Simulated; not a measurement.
# C7H7N: results and run times by method

C7H7N (SMILES C=CC=C(C#N)C=C) has 15 atoms, and is taken here as neutral and with spin multiplicity 1. A run at the CCSD(T)/def2-SVP level (147 basis functions) needed 85 s, on 2 threads of an Arm Neoverse V1. Every run below took under five minutes.

Neighbour distances: C–N 1.17 Å, C–C 1.35 to 1.46 Å, C–H 1.10 Å. Single points, run with an electronic-structure code. Hardware for each run: 2 threads of an Arm Neoverse V1.

| Method | Basis | Energy (hartree) | Correlation energy (hartree) | Wall time | Notes |
| --- | --- | --- | --- | --- | --- |
| MP2 | def2-TZVPP (346 functions) | −324.94852 | −1.29704 | 26 s | 8 frozen orbitals |
| CCSD(T) | def2-SVP (147 functions) | −324.46866 | −1.17757 | 85 s | 8 frozen orbitals |

No cost ratio is given, since the runs differ in settings.

Another geometry was used too. Neighbour distances: C–N 1.15 Å, C–C 1.33 to 1.45 Å, C–H 1.08 Å. Single point, computed with an electronic-structure code. Settings: def2-SVP (147 functions); no search from other starts. r²SCAN-D4 took 3.9 s on 2 threads of an Arm Neoverse V1. Result: energy −325.19901 hartree, HOMO–LUMO gap 3.11 eV.

The CCSD(T)/def2-SVP run was launched with `dft run input.yaml --threads 2 --pin off --max-ram 5220MiB --events-out events.jsonl --progress --plain --runs-dir runs`.

Each time is the wall time of a single run on a shared host, where other jobs can slow it. The program was a development build of December 2026, and later builds may differ in speed. Unless noted, its times include a search for a lower state from other starts. Results belong to these settings; their convergence is not shown here.
